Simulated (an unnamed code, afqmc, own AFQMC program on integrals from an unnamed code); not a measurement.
Timings for NHS: PBE, CCSDT(Q) and more

NHS has 3 atoms, and is taken here as neutral and with spin multiplicity 1. A run at the CCSDT(Q)/cc-pVTZ level (78 basis functions) took 9.5 s in the unnamed code, on one NVIDIA H100 GPU and 2 threads of an AMD EPYC 7R13 (Zen 3).

Neighbour distances: N–S 1.55 Å, N–H 1.03 Å. The geometry need not be a minimum. Single points, computed with the unnamed code.

Method         Basis                       Energy (hartree)  Correlation energy (hartree)  Dipole (D)  Wall time  Hardware                                            Notes
BLYP           cc-pVTZ (78 functions)      −453.50522        –                             –           4.8 s      1 thread, AMD EPYC 7R13 (Zen 3)                     unrestricted
PBE            cc-pVTZ (78 functions)      −453.28069        –                             –           5.0 s      1 thread, AMD EPYC 7R13 (Zen 3)                     unrestricted
r²SCAN         cc-pVTZ (78 functions)      −453.45223        –                             1.40        11 s       1 thread, AMD EPYC 7R13 (Zen 3)                     unrestricted; also forces
HF             cc-pVTZ (78 functions)      −452.53429        –                             –           4.2 s      1 thread, AMD EPYC 7R13 (Zen 3)                     unrestricted
B3LYP          cc-pVTZ (78 functions)      −453.52951        –                             –           3.4 s      1 thread, AMD EPYC 7R13 (Zen 3)                     unrestricted
PBE0           cc-pVTZ (78 functions)      −453.30666        –                             1.42        4.2 s      1 thread, AMD EPYC 7R13 (Zen 3)                     unrestricted; also forces
ωB97M-V        cc-pVTZ (78 functions)      −453.47014        –                             1.45        20 s       1 thread, AMD EPYC 7R13 (Zen 3)                     unrestricted; also forces
B2PLYP         cc-pVTZ (78 functions)      −453.34423        –                             –           7.5 s      1 thread, AMD EPYC 7R13 (Zen 3)                     6 frozen orbitals; unrestricted
MP2            6-31++G** (48 functions)    −452.75407        −0.27714                      –           2.5 s      1 thread, Arm Neoverse V2                           no frozen orbitals; unrestricted
RPA@PBE        cc-pVTZ (78 functions)      −453.10518        −0.59865                      –           7.5 s      1 thread, AMD EPYC 7R13 (Zen 3)                     6 frozen orbitals; unrestricted
MRCISD+Q(2,2)  cc-pVDZ (37 functions)      −452.81045        –                             –           0.54 s     1 thread, Arm Neoverse V2                           frozen core
CCSD(T)        cc-pVTZ (78 functions)      −452.93579        −0.41547                      –           7.0 s      1 thread, AMD EPYC 7R13 (Zen 3)                     6 frozen orbitals; also forces
CCSD(T)        def2-QZVPP (157 functions)  −452.97536        −0.44256                      –           13 s       1 thread, Arm Neoverse V2                           6 frozen orbitals
CCSDT(Q)       cc-pVTZ (78 functions)      −452.93811        −0.41780                      –           9.5 s      1 × NVIDIA H100 + 2 threads, AMD EPYC 7R13 (Zen 3)  6 frozen orbitals

No ratio to PBE/cc-pVTZ is drawn for the higher levels, because of different hardware or settings or searches for a lower state. ⟨S²⟩ of the unrestricted determinant reaches 0.82, against 0.00 for a pure spin state. CCSDT(Q)/cc-pVTZ lies 2.32 millihartree below CCSD(T)/cc-pVTZ.

The geometry is the same as above. Single point, run with afqmc (an in-house AFQMC program). Settings: cc-pVDZ (37 functions); unrestricted; 12 correlated electrons; integrals made beforehand. AFQMC/HF (phaseless, with the HF trial state; statistical error 3.05 millihartree) result: energy −452.81698 hartree.

The CCSDT(Q)/cc-pVTZ run was launched with:
    dft run in.yaml --threads 2 --pin off --events-out ev --progress --plain --max-ram 24576MiB --backend cuda --devices 0, --max-vram 18GiB

Times are wall-clock times, each measured once on a shared host, where other jobs can slow it. Other jobs may have used the GPU too. The unnamed code was a development build of December 2026, and later builds may differ in speed. Unless noted, its times include a search for a lower state from other starts. Results belong to these settings; their convergence is not shown here.
